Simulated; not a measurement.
# How long does CCSD(T) take for CH6BS?

CH6BS has 9 atoms, and is taken here with a charge of +1 and with spin multiplicity 1. A run at the CCSD(T)/def2-TZVPP level (188 basis functions) took 32 s, on 2 threads of an Arm Neoverse V2. Every run below took under a minute.

Neighbour distances include: C–S 1.60 Å, B–S 1.94 Å, S–H 1.36 Å, C–H 1.09 Å. Single points, run with an electronic-structure code. Settings: def2-TZVPP (188 functions). Each run used 2 threads of an Arm Neoverse V2.
- PBE-D4: 1.7 s; energy −464.13530 hartree
- r²SCAN-D4: 3.2 s; energy −464.33287 hartree
- B3LYP-D4: 2.3 s; energy −464.43858 hartree
- PBE0-D4: 2.3 s; energy −464.17505 hartree, HOMO–LUMO gap 4.83 eV
- ωB97M-V: 7.0 s; energy −464.32195 hartree
- CCSD(T) (7 frozen orbitals): 32 s; energy −463.76146 hartree, correlation energy −0.53544 hartree

At the same numerical settings on the same kind of machine, r²SCAN-D4 took about 1.9 times as long as PBE-D4, ωB97M-V about 4.1 times and CCSD(T) about 18 times.

The CCSD(T) run was launched with `dft run in.yaml --threads 2 --pin off --events-out ev --progress --plain --max-ram 4352MiB`.

Times are wall-clock times, each measured once on a host shared with other jobs, which makes it rough. The program was a development build of December 2026, and later builds may differ in speed. Unless noted, its times include a search for a lower state from other starts. Results belong to these settings; their convergence is not shown here.
